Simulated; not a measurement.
# How long does HSE06 take for Ge49H20?

The system is a slab of composition Ge49H20. A run at the HSE06-D3(BJ) level (69 atoms, 1×1×1 k mesh) finished in 15 s, on one NVIDIA H100 GPU and 4 threads of an AMD EPYC 7R13 (Zen 3). Every run below took under a minute.

Cell: 69 atoms, edges of 11.316, 11.316 and 23.742 Å, angles of 90°. Single points, computed with an electronic-structure code. Settings: a 1×1×1 k mesh; no spin polarisation. Hardware for each run: one NVIDIA H100 GPU and 4 threads of an AMD EPYC 7R13 (Zen 3).
- LDA (plane waves to 420 eV with PAW; also forces): 2.4 s; gap 0.37 eV, largest force 0.498 eV/Å
- PBE (plane waves to 420 eV with PAW; also forces): 2.2 s; gap 0.43 eV, largest force 0.255 eV/Å
- r²SCAN (plane waves to 500 eV with PAW; also forces): 6.1 s; gap 0.62 eV, largest force 0.339 eV/Å
- HSE06-D3(BJ) (plane waves to 420 eV with PAW): 15 s; gap 0.99 eV

No ratio to PBE is drawn for r²SCAN or HSE06-D3(BJ), since the runs differ in settings. The gap is 0.56 eV wider with HSE06-D3(BJ) than with PBE.

Each time is the wall time of a single run on a shared host, where other jobs can slow it. Other jobs may have used the GPU too. The program was a development build of December 2026, and later builds may differ in speed. Gaps lie between the cell's highest filled and lowest empty level on the k mesh. The results hold for the settings shown, and need not be converged.
